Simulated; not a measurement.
# C4H7BO2 at 2 levels of theory: results, times and hardware

C4H7BO2 (SMILES BC1OCC1C=O) has 14 atoms, and is taken here as neutral and with spin multiplicity 1. A run at the r²SCAN-D4/def2-SVP level (133 basis functions) finished in 3.3 s, on 2 threads of an Arm Neoverse V2.

Neighbour distances include: C–O 1.20 to 1.44 Å, C–C 1.50 to 1.56 Å, B–C 1.57 Å, C–H 1.09 to 1.11 Å. Single points, run with an electronic-structure code. Each run used 2 threads of an Arm Neoverse V2.
- r²SCAN-D4 (def2-SVP, 133 functions; no search from other starts): 3.3 s; energy −331.40335 hartree, HOMO–LUMO gap 3.32 eV
- HF (STO-3G, 42 functions): 0.26 s; energy −325.68877 hartree

No ratio is drawn from the two times, since the runs differ in settings.

The r²SCAN-D4/def2-SVP run was launched with `dft run input.yaml --threads 2 --pin off --max-ram 5220MiB --events-out events.jsonl --progress --plain --runs-dir runs`.

Each time is the wall time of a single run on a host shared with other jobs, which makes it rough. The program was a development build of December 2026, and later builds may differ in speed. Unless noted, its times include a search for a lower state from other starts. Results belong to these settings; their convergence is not shown here.
